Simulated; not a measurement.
# What MP2 and CCSD(T) cost for C3H8BGaO

C3H8BGaO has 14 atoms, and is taken here as neutral and with spin multiplicity 1. A run at the CCSD(T)/def2-SVP level (142 basis functions) took 23 s, on 2 threads of an Intel Xeon 6975P-C (Granite Rapids). Every run below took under a minute.

Neighbour distances include: Ga–O 1.91 Å, Ga–C 1.95 Å, C–O 1.29 Å, C–C 1.39 Å. Single points, computed with an electronic-structure code. Hardware for each run: 2 threads of an Intel Xeon 6975P-C (Granite Rapids).
- MP2 (def2-TZVPP, 315 functions; 14 frozen orbitals): 11 s; energy −2142.21758 hartree, correlation energy −1.07415 hartree
- CCSD(T) (def2-SVP, 142 functions; 14 frozen orbitals): 23 s; energy −2141.62222 hartree, correlation energy −0.97608 hartree

No cost ratio is given, since the runs differ in settings.

The CCSD(T)/def2-SVP run was launched with `dft run input.yaml --threads 2 --pin off --max-ram 5220MiB --events-out events.jsonl --progress --plain --runs-dir runs`.

Times are wall-clock times, each measured once on a host shared with other jobs, which makes it rough. The program was a development build of December 2026, and later builds may differ in speed. Unless noted, its times include a search for a lower state from other starts. Results belong to these settings; their convergence is not shown here.
